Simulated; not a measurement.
The cost of calculations on C4H12Mo

C4H12Mo has 17 atoms, and is taken here with a charge of +1 and with spin multiplicity 4, which need not be its ground state. A run at the PBE0-D4/def2-TZVP level (236 basis functions) took 25 s, on 4 threads of an Arm Neoverse V1. Every run below took under a minute.

Neighbour distances: Mo–C 2.08 Å, C–H 1.11 Å. Single points, run with an electronic-structure code. Settings: def2-TZVP (236 functions); unrestricted; no search from other starts; core potential. Each run used 4 threads of an Arm Neoverse V1.

Method     Energy (hartree)  Wall time  Notes
PBE-D4     −227.33624        6.5 s      started from an earlier run
r²SCAN-D4  −227.46894        31 s       started from an earlier run
PBE0-D4    −227.31050        25 s

No ratio to PBE-D4 is drawn for r²SCAN-D4 or PBE0-D4, because of different settings or a start from an earlier run.

The PBE0-D4 run was launched with:
    dft run in.yaml --threads 4 --pin off --events-out ev --progress --plain --max-ram 4787MiB

Times are wall-clock times, each measured once on a host shared with other jobs, which makes it rough. The times of the program are those of a development build of December 2026. The results hold for the settings shown, and need not be converged.
